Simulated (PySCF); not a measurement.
# The cost of calculations on C2H3HgN

C2H3HgN has 7 atoms, and is taken here with a charge of +2 and with spin multiplicity 1. A run at the TPSS level (89 basis functions) took 5.9 s in PySCF, on 2 threads of an Intel Xeon Platinum 8488C (Sapphire Rapids), building on an earlier run. Every run below took under ten seconds.

Neighbour distances: Hg–N 2.00 Å, C–N 1.16 Å, C–C 1.42 Å, C–H 1.11 Å. Single points with forces, run with PySCF 2.14.0. Settings: Hg def2-SVP with ECP60, N def2-SVP, C def2-SVP, H def2-SVP (89 functions); density fitting; started from an earlier run. Hardware for each run: 2 threads of an Intel Xeon Platinum 8488C (Sapphire Rapids).
- PBE: 3.8 s; energy −285.18646 hartree, HOMO–LUMO gap 1.49 eV
- TPSS: 5.9 s; energy −285.30817 hartree, HOMO–LUMO gap 1.77 eV

No cost ratio is given, because of a start from an earlier run.

The TPSS run was launched with `OMP_NUM_THREADS=2 python run.py`.

Times are wall-clock times, each measured once on a shared host, where other jobs can slow it. Results belong to these settings; their convergence is not shown here.
